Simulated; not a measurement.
# The cost of calculations on BGeSiH4

BGeSiH4 has 7 atoms, and is taken here as neutral and with spin multiplicity 2. A run at the CCSD(T)/def2-SVP level (84 basis functions) took 15 s, on 1 thread of an Intel Xeon Platinum 8375C (Ice Lake). Every run below took under a minute.

Neighbour distances include: Ge–Si 2.40 Å, B–Ge 1.99 Å, B–Si 2.08 Å, Ge–H 1.87 Å. Single points, computed with an electronic-structure code. Settings: unrestricted. Each one ran with 1 thread of an Intel Xeon Platinum 8375C (Ice Lake).
- PBE0 (def2-TZVPD, 170 functions; also forces): 14 s; energy −2393.26624 hartree, dipole 0.63 D
- MP2 (def2-TZVPP, 177 functions; 15 frozen orbitals): 14 s; energy −2391.70320 hartree, correlation energy −0.46714 hartree
- CCSD(T) (def2-SVP, 84 functions; 15 frozen orbitals): 15 s; energy −2391.29655 hartree, correlation energy −0.45554 hartree

No ratio to PBE0/def2-TZVPD is drawn for MP2/def2-TZVPP or CCSD(T)/def2-SVP, since the runs differ in settings.

The CCSD(T)/def2-SVP run was launched with `dft run input.yaml --threads 1 --pin off --max-ram 2610MiB --events-out events.jsonl --progress --plain --runs-dir runs`.

Each time is the wall time of a single run on a shared host, where other jobs can slow it. The program was a development build of December 2026, and later builds may differ in speed. Unless noted, its times include a search for a lower state from other starts. The results hold for the settings shown, and need not be converged.
